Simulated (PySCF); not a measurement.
# What RPA@PBE and G₀W₀@PBE0 cost for GaNH6

The system is GaNH6 in a periodic box. A run at the G₀W₀@PBE0 level (8 atoms, 1×1×1 k mesh) took 40 s in PySCF, on 2 threads of an Intel Xeon at 2.5 GHz (Skylake/Cascade Lake), building on an earlier run.

Cell: 8 atoms, edges of 13.000, 12.000 and 13.000 Å, angles of 90°. Single points, run with PySCF 2.14.0. Settings: Gaussian basis def2-svp (all-electron); a 1×1×1 k mesh; no spin polarisation; integrals read from an earlier run. Hardware for each run: 2 threads of an Intel Xeon at 2.5 GHz (Skylake/Cascade Lake).

| Method | Gap (eV) | Correlation energy (eV/atom) | Wall time | Notes |
| --- | --- | --- | --- | --- |
| RPA@PBE | – | −2.268 | 63 s | 10 frozen bands; time includes a second solve with a finite-size correction |
| G₀W₀@PBE0 | 11.57 | – | 40 s | 10 frozen bands |

No cost ratio is given, because of a start from an earlier run. The 11.57 eV of G₀W₀@PBE0 is a quasiparticle gap; its starting point has 7.66 eV.

The G₀W₀@PBE0 run was launched with `OMP_NUM_THREADS=2 python -u run.py > log`.

Times are wall-clock times, each measured once on a host shared with other jobs, which makes it rough. Gaps lie between the cell's highest filled and lowest empty level on the k mesh. Results belong to these settings; their convergence is not shown here.
